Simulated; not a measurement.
# Ba32O31 at 2 levels of theory: results, times and hardware

The system is a supercell of composition Ba32O31 with a charge of +2 per cell. A run at the HSE06 level (63 atoms, 1×1×1 shifted k mesh) finished in 22 s, on one NVIDIA GB200 GPU and 8 threads of an Arm Neoverse V2. Every run below took under a minute.

Cell: 63 atoms, edges of 10.981 Å, angles of 90°, 21.02 Å³ per atom. Single point with forces, populations and analysis of states, run with an electronic-structure code. Settings: plane waves to 420 eV with PAW; a 1×1×1 shifted k mesh; no spin polarisation; symmetry off. HSE06 took 22 s on one NVIDIA GB200 GPU and 8 threads of an Arm Neoverse V2. Result: gap 3.18 eV, largest force 0.028 eV/Å.

Starting cell: 63 atoms, edges of 10.981 Å, angles of 90°, 21.02 Å³ per atom. Its atoms' positions may differ from those above. Relaxation of the atoms, run with an electronic-structure code. Further output: populations. Settings: plane waves to 420 eV with PAW; a 1×1×1 shifted k mesh; no spin polarisation; symmetry off. PBEsol took 6.6 s on one NVIDIA GB300 GPU and 8 threads of an Arm Neoverse V2. Result: gap 2.07 eV.

The HSE06 run was launched with `dft run in.yaml --threads 8 --pin off --max-ram 118750MiB --runs-dir r --events-out ev --progress --plain --backend cuda --devices 0, --max-vram 170GiB`.

Times are wall-clock times, each measured once on a host shared with other jobs, which makes it rough. Other jobs may have used the GPU too. The program was a development build of December 2026, and later builds may differ in speed. Gaps lie between the cell's highest filled and lowest empty level on the k mesh. Results belong to these settings; their convergence is not shown here.
